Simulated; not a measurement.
# The cost of calculations on Sr5S6

Sr5S6 has 11 atoms, and is taken here with a charge of −1 and with spin multiplicity 2. A run at the MP2/def2-SVPD level (292 basis functions) took 2.2 min, on 4 threads of an AMD EPYC, building on an earlier run. Every run below took under five minutes.

Neighbour distances: Sr–Sr 3.79 to 4.31 Å, Sr–S 2.73 to 2.98 Å. Single points, run with an electronic-structure code. Settings: unrestricted; no search from other starts. Each one ran with 4 threads of an AMD EPYC.

| Method | Basis | Energy (hartree) | Correlation energy (hartree) | Wall time | Notes |
| --- | --- | --- | --- | --- | --- |
| PBE-D4 | def2-SVPD (292 functions) | −2541.74434 | – | 96 s | core potential; started from an earlier run |
| r²SCAN-D4 | def2-SVP (223 functions) | −2542.68134 | – | 2.0 min | core potential; started from an earlier run; also forces |
| HF | STO-3G (164 functions) | −17854.94167 | – | 45 s |  |
| PBE0-D4 | def2-SVPD (292 functions) | −2541.91673 | – | 2.1 min | core potential; started from an earlier run |
| MP2 | def2-SVPD (292 functions) | −2538.37984 | −1.40391 | 2.2 min | 30 frozen orbitals; core potential; started from an earlier run |

No ratio to PBE-D4/def2-SVPD is drawn for r²SCAN-D4/def2-SVP, PBE0-D4/def2-SVPD or MP2/def2-SVPD, because of different settings or a start from an earlier run. The highest filled level lies above zero in at least one run, where the extra charge is then held only by the finite basis.

The MP2/def2-SVPD run was launched with `dft run in.yaml --threads 4 --pin off --events-out ev --progress --plain --max-ram 6963MiB`.

Each time is the wall time of a single run on a shared host, where other jobs can slow it. The times of the program are those of a development build of December 2026. Results belong to these settings; their convergence is not shown here.
